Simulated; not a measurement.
# How long does B3LYP take for HSF?

HSF has 3 atoms, and is taken here as neutral and with spin multiplicity 3, which need not be its ground state. A run at the B3LYP-D4/aug-cc-pVTZ level (119 basis functions) took 20 s, on 1 thread of an Arm Neoverse V2. Every run below took under a minute.

Neighbour distances: S–H 1.25 Å. No bond of normal length joins HS and F, which come within 1.12 Å. Single point with forces, computed with an electronic-structure code. Settings: aug-cc-pVTZ (119 functions); unrestricted. B3LYP-D4 took 20 s on 1 thread of an Arm Neoverse V2. Result: energy −498.55476 hartree, dipole 3.36 D.

Another geometry was used too. Neighbour distances: S–H 1.52 Å. No bond of normal length joins HS and F, which come within 1.96 Å. Single point with forces, computed with an electronic-structure code. Settings: aug-cc-pVTZ (119 functions); unrestricted. LDA took 12 s on 1 thread of an Arm Neoverse V2. Result: energy −496.50562 hartree, dipole 4.34 D.

The B3LYP-D4 run was launched with `dft run input.yaml --threads 1 --pin off --max-ram 2560MiB --backend cpu --events-out ev --progress --plain --runs-dir out`.

Each time is the wall time of a single run on a shared host, where other jobs can slow it. The times of the program are those of a development build of December 2026. Unless noted, its times include a search for a lower state from other starts. The results hold for the settings shown, and need not be converged.
